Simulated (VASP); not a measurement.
How long does r²SCAN take for MnFe3?

The system is a periodic cell of composition MnFe3. A run at the r²SCAN level (4 atoms, 2×2×2 shifted k mesh) took 37 s in VASP, with 1 MPI rank on an AMD EPYC (Zen 5). Every run below took under a minute.

Cell: 4 atoms, space group P1, edges of 3.528, 3.475 and 3.375 Å, angles of 89.4°, 91.4° and 91.8°, 10.34 Å³ per atom. Single points with forces and stress, run with VASP 6.6.1. Settings: a 2×2×2 shifted k mesh; no spin polarisation.

Method  Basis                    Gap (eV)  Pressure (GPa)  Largest force (eV/Å)  Wall time  Hardware                                         Notes
PBE     PAW (Fe, Mn_pv), 600 eV  none      12.1            4.184                 12 s       1 MPI rank, Intel Xeon 6975P-C (Granite Rapids)  also fields on a grid
r²SCAN  PAW (Fe, Mn_pv), 660 eV  none      3.2             4.069                 37 s       1 MPI rank, AMD EPYC (Zen 5)

No cost ratio is given, since the runs differ in hardware and settings. The forces show that the atoms are well away from equilibrium. The time of r²SCAN includes a first step with PBE, which took 8.3 s. A busy host probably lengthened the run of PBE.

Each step of the r²SCAN run was launched with:
    mpirun -np 1 vasp_std > vasp.out

Each time is the wall time of a single run on a shared host, where other jobs can slow it. The 2×2×2 mesh is coarse, and a denser one would cost more. The results hold for the settings shown, and need not be converged.
